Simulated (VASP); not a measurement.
# How long does r²SCAN take for Li16PO7?

The system is a supercell of composition Li16PO7 with a charge of −1 per cell. A run at the r²SCAN level (24 atoms, 4×4×4 k mesh) finished in 10 min in VASP, with 1 MPI rank on an Intel Xeon 6975P-C (Granite Rapids).

Cell: 24 atoms, edges of 6.581 Å, angles of 60°, 8.40 Å³ per atom. Single points with forces and stress, computed with VASP 6.6.1. Settings: plane waves to 520 eV with PAW (Li_sv, O, P); a 4×4×4 k mesh; no spin polarisation. Each run used 1 MPI rank on an Intel Xeon 6975P-C (Granite Rapids).

| Method | Largest force (eV/Å) | Wall time | Notes |
| --- | --- | --- | --- |
| PBE | 0.024 | 5.3 min |  |
| r²SCAN | 0.088 | 10 min | also field gradients |

No cost ratio is given, since the runs differ in settings. The time of r²SCAN includes a first step with PBE, which took 99 s.

Each step of the r²SCAN run was launched with `mpirun -np 1 vasp_std > vasp.out`.

Each time is the wall time of a single run on a host shared with other jobs, which makes it rough. Results belong to these settings; their convergence is not shown here.
